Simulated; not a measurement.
# C5H6FOS at 3 levels of theory: results, times and hardware

C5H6FOS (SMILES CCc1o[cH+]sc1F) has 14 atoms, and is taken here with a charge of +1 and with spin multiplicity 1. A run at the CCSD(T)/def2-SVP level (146 basis functions) needed 20 s, on 4 threads of an Intel Xeon Platinum 8375C (Ice Lake). Every run below took under a minute.

Neighbour distances include: C–S 1.68 to 1.76 Å, C–F 1.30 Å, C–O 1.30 to 1.37 Å, C–C 1.36 to 1.54 Å. Single points, run with an electronic-structure code. Hardware for each run: 4 threads of an Intel Xeon Platinum 8375C (Ice Lake).

| Method | Basis | Energy (hartree) | Correlation energy (hartree) | Wall time | Notes |
| --- | --- | --- | --- | --- | --- |
| MP2 | def2-TZVPP (343 functions) | −765.96983 | −1.44825 | 6.9 s | 12 frozen orbitals |
| CCSD(T) | def2-SVP (146 functions) | −765.20043 | −1.25742 | 20 s | 12 frozen orbitals |

No cost ratio is given, since the runs differ in settings.

Another geometry was used too. Neighbour distances include: C–S 1.68 to 1.74 Å, C–F 1.30 Å, C–O 1.29 to 1.34 Å, C–C 1.37 to 1.53 Å. Single point, computed with an electronic-structure code. Settings: def2-SVP (146 functions); no search from other starts. r²SCAN-D4 took 1.4 s on 4 threads of an Intel Xeon Platinum 8375C (Ice Lake). Result: energy −766.47069 hartree.

The CCSD(T)/def2-SVP run was launched with `dft run input.yaml --threads 4 --pin off --max-ram 7830MiB --events-out events.jsonl --progress --plain --runs-dir runs`.

Each time is the wall time of a single run on a shared host, where other jobs can slow it. The program was a development build of December 2026, and later builds may differ in speed. Unless noted, its times include a search for a lower state from other starts. Results belong to these settings; their convergence is not shown here.
